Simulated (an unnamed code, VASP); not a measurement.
# SrTe: results and run times by method

The system is a periodic cell of composition SrTe. A relaxation of cell and atoms at the r²SCAN+rVV10 level (4 atoms, 6×6×6 k mesh) finished in 2.1 min in the unnamed code, on 2 threads of an Intel Xeon Platinum 8488C (Sapphire Rapids).

Starting cell: 4 atoms, edges of 8.385, 8.385 and 5.064 Å, angles of 127.2°, 127.2° and 29.6°, 34.33 Å³ per atom. Relaxation of cell and atoms, run with the unnamed code. Settings: plane waves to 500 eV with PAW; a 6×6×6 k mesh; no spin polarisation. r²SCAN+rVV10 took 2.1 min on 2 threads of an Intel Xeon Platinum 8488C (Sapphire Rapids). Result: relaxed volume 35.50 Å³/atom, gap 1.74 eV.

Another cell: 4 atoms, space group Cmcm, edges of 6.961, 6.961 and 5.043 Å, angles of 90°, 90° and 143.1°, 36.72 Å³ per atom. Single point with forces and stress, run with VASP 6.6.1. Settings: plane waves to 500 eV with PAW (Sr_sv, Te); an 8×8×6 k mesh; no spin polarisation. PBE result: gap 1.46 eV, pressure 0.1 GPa, largest force 0.006 eV/Å.

The r²SCAN+rVV10 run was launched with `dft run input.yaml --threads 2 --pin off --max-ram 2211MiB --backend cpu --events-out ev --progress --plain --runs-dir out`.

Times are wall-clock times, each measured once on a host shared with other jobs, which makes it rough. The unnamed code was a development build of December 2026, and later builds may differ in speed. Gaps are read on the k mesh, which can miss the band edges. The results hold for the settings shown, and need not be converged.
